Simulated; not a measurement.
Timings for Mg31BiO32: PBEsol and HSE06

The system is a supercell of composition Mg31BiO32 with a charge of +2 per cell. A run at the HSE06 level (64 atoms, 1×1×1 shifted k mesh) needed 18 s, on one NVIDIA GB200 GPU and 8 threads of an Arm Neoverse V2.

Cell: 64 atoms, edges of 8.429 Å, angles of 90°, 9.36 Å³ per atom. Single point with forces, populations and analysis of states, computed with an electronic-structure code. Settings: plane waves to 420 eV with PAW; a 1×1×1 shifted k mesh; spin-polarised; symmetry off. HSE06 took 18 s on one NVIDIA GB200 GPU and 8 threads of an Arm Neoverse V2. Result: gap 1.41 eV, largest force 0.291 eV/Å, net moment 1.00 μB.

Starting cell: 64 atoms, edges of 8.429 Å, angles of 90°, 9.36 Å³ per atom. Its atoms' positions may differ from those above. Relaxation of the atoms, computed with an electronic-structure code. Further output: populations. Settings: plane waves to 420 eV with PAW; a 1×1×1 shifted k mesh; spin-polarised; symmetry off. PBEsol took 4.9 s on one NVIDIA GB200 GPU and 8 threads of an Arm Neoverse V2. Result: gap 0.34 eV, net moment 1.00 μB.

The HSE06 run was launched with:
    dft run in.yaml --threads 8 --pin off --max-ram 118750MiB --runs-dir r --events-out ev --progress --plain --backend cuda --devices 0, --max-vram 170GiB

Times are wall-clock times, each measured once on a shared host, where other jobs can slow it. Other jobs may have used the GPU too. The program was a development build of December 2026, and later builds may differ in speed. With spin, its times can include a search for a lower state. Gaps lie between the cell's highest filled and lowest empty level on the k mesh. The 1×1×1 mesh is coarse, and a denser one would cost more. The results hold for the settings shown, and need not be converged.
